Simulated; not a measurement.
# The cost of calculations on AlPH3O

AlPH3O (SMILES [AlH3-][O+]=[P]) has 6 atoms, and is taken here as neutral and with spin multiplicity 2. A run at the r²SCAN-D4/def2-SVP level (65 basis functions) needed 8.1 s, on 1 thread of an Arm Neoverse V2. Every run below took under ten seconds.

Neighbour distances: P–O 1.49 Å, Al–O 1.79 Å, Al–H 1.57 Å. Single points, run with an electronic-structure code. Settings: unrestricted. Hardware for each run: 1 thread of an Arm Neoverse V2.
- r²SCAN-D4 (def2-SVP, 65 functions; no search from other starts): 8.1 s; energy −660.41075 hartree
- HF (STO-3G, 26 functions): 0.90 s; energy −651.46617 hartree

No cost ratio is given, since the runs differ in settings. ⟨S²⟩ of the unrestricted determinant reaches 1.26, against 0.75 for a pure spin state.

The r²SCAN-D4/def2-SVP run was launched with `dft run input.yaml --threads 1 --pin off --max-ram 2610MiB --events-out events.jsonl --progress --plain --runs-dir runs`.

Each time is the wall time of a single run on a shared host, where other jobs can slow it. The program was a development build of December 2026, and later builds may differ in speed. Unless noted, its times include a search for a lower state from other starts. The results hold for the settings shown, and need not be converged.
